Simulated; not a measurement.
# The cost of calculations on CHNSi2

CHNSi2 (SMILES [N]=[C+][SiH]=[Si]) has 5 atoms, and is taken here with a charge of +1 and with spin multiplicity 2. A run at the r²SCAN-D4/def2-SVP level (69 basis functions) took 6.6 s, on 1 thread of an Intel Xeon at 2.5 GHz (Skylake/Cascade Lake). Every run below took under ten seconds.

Neighbour distances: Si–Si 2.26 Å, Si–C 1.89 Å, C–N 1.14 Å, Si–H 1.48 Å. Single points, run with an electronic-structure code. Settings: unrestricted. Each one ran with 1 thread of an Intel Xeon at 2.5 GHz (Skylake/Cascade Lake).

| Method | Basis | Energy (hartree) | Wall time | Notes |
| --- | --- | --- | --- | --- |
| r²SCAN-D4 | def2-SVP (69 functions) | −671.65269 | 6.6 s | no search from other starts |
| HF | STO-3G (29 functions) | −662.63742 | 3.9 s |  |

No ratio is drawn from the two times, since the runs differ in settings. A busy host probably lengthened the run of HF/STO-3G.

The r²SCAN-D4/def2-SVP run was launched with `dft run input.yaml --threads 1 --pin off --max-ram 2610MiB --events-out events.jsonl --progress --plain --runs-dir runs`.

Times are wall-clock times, each measured once on a host shared with other jobs, which makes it rough. The program was a development build of December 2026, and later builds may differ in speed. Unless noted, its times include a search for a lower state from other starts. Results belong to these settings; their convergence is not shown here.
